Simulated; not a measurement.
# Timings for CH5F2NO2W: LC-ωPBE and PBE0

CH5F2NO2W has 12 atoms, and is taken here with a charge of −1 and with spin multiplicity 2. A run at the PBE0/def2-SVPD level (207 basis functions) took 13 s, on 2 threads of an Arm Neoverse V2.

Neighbour distances include: W–F 1.87 to 1.91 Å, W–O 1.88 to 1.91 Å, W–N 1.71 Å, C–N 1.41 Å. Single point, run with an electronic-structure code. Settings: def2-SVPD (207 functions); unrestricted; core potential. LC-ωPBE took 10 s on 4 threads of an Arm Neoverse V1. Result: energy −512.79010 hartree.

Another geometry was used too. Neighbour distances include: W–F 1.89 to 1.91 Å, W–O 1.88 to 1.90 Å, W–N 1.71 Å, C–N 1.41 Å. Single point, computed with an electronic-structure code. Settings: def2-SVPD (207 functions); unrestricted; no search from other starts; core potential. PBE0 took 13 s on 2 threads of an Arm Neoverse V2. Result: energy −512.53976 hartree.

The PBE0 run was launched with `dft run input.yaml --threads 2 --pin off --max-ram 6090MiB --events-out events.jsonl --progress --plain --runs-dir runs`.

Each time is the wall time of a single run on a shared host, where other jobs can slow it. The program was a development build of December 2026, and later builds may differ in speed. Unless noted, its times include a search for a lower state from other starts. Results belong to these settings; their convergence is not shown here.
